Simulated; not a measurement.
# Timings for MnTe2: PBE, r²SCAN and more

The system is a crystal of composition MnTe2. A run at the r²SCAN+U level (3 atoms, 6×6×3 k mesh) needed 18 s, on 2 threads of an Arm Neoverse V1. Every run below took under a minute.

Cell: 3 atoms, space group P-3m1, edges of 3.849, 3.849 and 6.209 Å, angles of 90°, 90° and 120°, 26.56 Å³ per atom. Single points with forces and stress, run with an electronic-structure code. Settings: spin-polarised.

| Method | Basis | k mesh | Gap (eV) | Pressure (GPa) | Largest force (eV/Å) | Net moment (μB) | Wall time | Hardware | Notes |
| --- | --- | --- | --- | --- | --- | --- | --- | --- | --- |
| PBE | PAW, 420 eV | 8×8×5 | none | −0.6 | 0.216 | 3.08 | 15 s | 2 threads, Arm Neoverse N1 |  |
| PBEsol | PAW, 420 eV | 6×6×3 | none | −2.2 | 0.106 | 4.00 | 4.5 s | 2 threads, Arm Neoverse V1 | total moment held |
| r²SCAN+U | PAW, 500 eV | 6×6×3 | none | 8.0 | 1.025 | 3.24 | 18 s | 2 threads, Arm Neoverse V1 | U = 6 eV on Mn |

No ratio to PBE is drawn for r²SCAN+U, since the runs differ in hardware and settings.

The r²SCAN+U run was launched with `dft run input.yaml --threads 2 --pin off --max-ram 5632MiB --backend cpu --events-out ev --progress --plain --runs-dir out`.

Times are wall-clock times, each measured once on a host shared with other jobs, which makes it rough. The times of the program are those of a development build of December 2026. With spin, its times can include a search for a lower state. Some runs may not have reached the lowest state. Results belong to these settings; their convergence is not shown here.
